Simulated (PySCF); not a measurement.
# C10H10Br2N2O4: results and run times by method

C10H10Br2N2O4 (SMILES COC1=C(Br)C(O)C2(C=C1Br)CC(C(N)=O)=NO2) has 28 atoms, and is taken here as neutral and with spin multiplicity 1. An NMR calculation at the B3LYP/pcSseg-1 level (404 basis functions) needed 5.5 min in PySCF, on 1 thread of an Intel Xeon at 2.3 GHz.

Neighbour distances include: C–Br 1.89 Å, N–O 1.35 Å, C–O 1.21 to 1.46 Å, C–N 1.27 to 1.35 Å. NMR calculations, run with PySCF 2.14.0 (with in-house routines). Settings: pcSseg-1 (404 functions); density fitting. Hardware for each run: 1 thread of an Intel Xeon at 2.3 GHz.
- PBE: 6.8 min; mean C shielding 65.0 ppm, mean H shielding 27.48 ppm, HOMO–LUMO gap 2.91 eV
- B3LYP: 5.5 min; mean C shielding 62.5 ppm, mean H shielding 27.70 ppm, HOMO–LUMO gap 4.42 eV
- PBE0 (also fields on a grid): 6.6 min; mean C shielding 69.2 ppm, mean H shielding 27.55 ppm, HOMO–LUMO gap 4.79 eV

With matching settings and hardware, B3LYP took about 0.81 times as long as PBE. A ratio under one can come from fewer iterations or a quieter host. No ratio to PBE is drawn for PBE0, since the runs differ in settings.

Times are wall-clock times, each measured once on a host shared with other jobs, which makes it rough. Results belong to these settings; their convergence is not shown here.
